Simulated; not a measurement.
# CH4BISi: results and run times by method

CH4BISi has 8 atoms, and is taken here with a charge of +1 and with spin multiplicity 2. A run at the B3LYP/x2c-TZVPPall level (220 basis functions) took 14 s, on 2 threads of an Arm Neoverse V1. Every run below took under a minute.

Neighbour distances include: Si–I 2.43 Å, Si–C 2.04 Å, B–Si 1.89 Å, B–C 1.48 Å. Single point with forces, computed with an electronic-structure code. Settings: x2c-TZVPPall (220 functions); unrestricted; no search from other starts. B3LYP took 14 s on 2 threads of an Arm Neoverse V1. Result: energy −7471.06475 hartree.

Another geometry was used too. Neighbour distances include: Si–I 2.40 Å, Si–C 2.07 Å, B–Si 1.91 Å, B–C 1.46 Å. The geometry need not be a minimum. Single point with forces, run with an electronic-structure code. Settings: def2-TZVP (173 functions); restricted open-shell; core potential. ωB97X took 30 s on 2 threads of an Arm Neoverse V1. Result: energy −652.26006 hartree.

The B3LYP/x2c-TZVPPall run was launched with `dft run in.yaml --threads 2 --pin off --events-out ev --progress --plain --max-ram 4352MiB`.

Times are wall-clock times, each measured once on a shared host, where other jobs can slow it. The times of the program are those of a development build of December 2026. Unless noted, its times include a search for a lower state from other starts. The results hold for the settings shown, and need not be converged.
